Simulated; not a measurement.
# C4H7N at 2 levels of theory: results, times and hardware

C4H7N (SMILES C#CC(C)N) has 12 atoms, and is taken here as neutral and with spin multiplicity 3, which need not be its ground state. A run at the r²SCAN-D4/def2-SVP level (105 basis functions) took 11 s, on 2 threads of an Intel Xeon at 2.5 GHz (Skylake/Cascade Lake). Every run below took under a minute.

Neighbour distances: C–N 1.46 Å, C–C 1.20 to 1.53 Å, N–H 1.01 to 1.02 Å, C–H 1.05 to 1.10 Å. Single point, computed with an electronic-structure code. Settings: def2-SVP (105 functions); unrestricted; no search from other starts. r²SCAN-D4 took 11 s on 2 threads of an Intel Xeon at 2.5 GHz (Skylake/Cascade Lake). Result: energy −210.82337 hartree.

Another geometry was used too. Neighbour distances: C–N 1.35 Å, C–C 1.18 to 1.54 Å, N–H 0.99 to 1.09 Å, C–H 1.00 to 1.08 Å. The geometry need not be a minimum. Single point with forces, run with an electronic-structure code. Settings: cc-pVTZ (248 functions); unrestricted. wPBEh took 24 s on 4 threads of an Arm Neoverse V2. Result: energy −210.91428 hartree, dipole 0.77 D.

The r²SCAN-D4/def2-SVP run was launched with `dft run input.yaml --threads 2 --pin off --max-ram 5220MiB --events-out events.jsonl --progress --plain --runs-dir runs`.

Times are wall-clock times, each measured once on a shared host, where other jobs can slow it. The times of the program are those of a development build of December 2026. Unless noted, its times include a search for a lower state from other starts. The results hold for the settings shown, and need not be converged.
